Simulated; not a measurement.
# The cost of calculations on CFGeLi

CFGeLi (SMILES [F][Li]1[C][Ge]1) has 4 atoms, and is taken here as neutral and with spin multiplicity 3, which need not be its ground state. A run at the r²SCAN-D4/def2-SVP level (69 basis functions) needed 14 s, on 1 thread of an Intel Xeon at 2.5 GHz (Skylake/Cascade Lake). Every run below took under a minute.

Neighbour distances: Ge–C 1.89 Å, Li–Ge 2.89 Å, Li–F 1.68 Å, Li–C 2.05 Å. Single points, run with an electronic-structure code. Settings: unrestricted. Each run used 1 thread of an Intel Xeon at 2.5 GHz (Skylake/Cascade Lake).

| Method | Basis | Energy (hartree) | Wall time | Notes |
| --- | --- | --- | --- | --- |
| r²SCAN-D4 | def2-SVP (69 functions) | −2221.92403 | 14 s | no search from other starts |
| HF | STO-3G (33 functions) | −2194.39617 | 6.6 s |  |

No ratio is drawn from the two times, since the runs differ in settings. ⟨S²⟩ of the unrestricted determinant reaches 2.75, against 2.00 for a pure spin state.

The r²SCAN-D4/def2-SVP run was launched with `dft run input.yaml --threads 1 --pin off --max-ram 2610MiB --events-out events.jsonl --progress --plain --runs-dir runs`.

Each time is the wall time of a single run on a shared host, where other jobs can slow it. The times of the program are those of a development build of December 2026. Unless noted, its times include a search for a lower state from other starts. The results hold for the settings shown, and need not be converged.
